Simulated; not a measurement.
# What HF and r²SCAN cost for ZnBSi2H7

ZnBSi2H7 has 11 atoms, and is taken here as neutral and with spin multiplicity 1. A run at the r²SCAN-D4/def2-SVP level (116 basis functions) took 3.3 s, on 2 threads of an Arm Neoverse V1. Every run below took under ten seconds.

Neighbour distances include: Zn–Si 2.49 Å, Si–Si 2.34 Å, B–Si 1.99 Å, Si–H 1.47 to 1.51 Å. Single points, computed with an electronic-structure code. Each one ran with 2 threads of an Arm Neoverse V1.
- r²SCAN-D4 (def2-SVP, 116 functions; no search from other starts): 3.3 s; energy −2386.81973 hartree
- HF (STO-3G, 48 functions): 1.2 s; energy −2356.86374 hartree

No cost ratio is given, since the runs differ in settings.

The r²SCAN-D4/def2-SVP run was launched with `dft run input.yaml --threads 2 --pin off --max-ram 4350MiB --events-out events.jsonl --progress --plain --runs-dir runs`.

Each time is the wall time of a single run on a shared host, where other jobs can slow it. The program was a development build of December 2026, and later builds may differ in speed. Unless noted, its times include a search for a lower state from other starts. Results belong to these settings; their convergence is not shown here.
